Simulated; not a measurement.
How long does CCSD(T) take for C3H6AlBr?

C3H6AlBr (SMILES CC=[C]([AlH2])Br) has 11 atoms, and is taken here as neutral and with spin multiplicity 1. A run at the CCSD(T)/def2-TZVPP level (267 basis functions) took 4.8 min, on 4 threads of an Arm Neoverse V1. Every run below took under five minutes.

Neighbour distances include: C–Br 1.93 Å, Al–C 1.95 Å, C–C 1.34 to 1.49 Å, Al–H 1.58 to 1.59 Å. Single points, run with an electronic-structure code. Each run used 4 threads of an Arm Neoverse V1.

Method     Basis                       Energy (hartree)  Correlation energy (hartree)  HOMO–LUMO gap (eV)  Dipole (D)  Wall time  Notes
PBE-D4     def2-TZVPP (267 functions)  −2933.85016       –                             3.28                2.21        3.3 s      also forces
r²SCAN-D4  def2-TZVPP (267 functions)  −2934.41600       –                             3.72                2.38        7.0 s      also forces
B3LYP-D4   def2-TZVPP (267 functions)  −2934.60539       –                             4.73                2.29        7.0 s      also forces
PBE0-D4    def2-TZVPP (267 functions)  −2933.97773       –                             5.16                –           4.5 s
ωB97X-V    def2-TZVPP (267 functions)  −2934.22126       –                             9.32                –           12 s
B2PLYP     def2-TZVPP (267 functions)  −2933.91979       –                             –                   –           8.5 s      17 frozen orbitals
MP2        def2-QZVPP (510 functions)  −2932.71870       −1.20679                      –                   –           34 s       17 frozen orbitals
CCSD(T)    def2-TZVPP (267 functions)  −2932.38162       −0.93140                      –                   –           4.8 min    17 frozen orbitals

At the same numerical settings on the same kind of machine, r²SCAN-D4/def2-TZVPP took about 2.1 times as long as PBE-D4/def2-TZVPP, and B3LYP-D4/def2-TZVPP about 2.1 times. No ratio to PBE-D4/def2-TZVPP is drawn for the other higher levels, since the runs differ in settings.

The CCSD(T)/def2-TZVPP run was launched with:
    dft run in.yaml --threads 4 --pin off --events-out ev --progress --plain --max-ram 10444MiB

Times are wall-clock times, each measured once on a shared host, where other jobs can slow it. The program was a development build of December 2026, and later builds may differ in speed. Unless noted, its times include a search for a lower state from other starts. The results hold for the settings shown, and need not be converged.
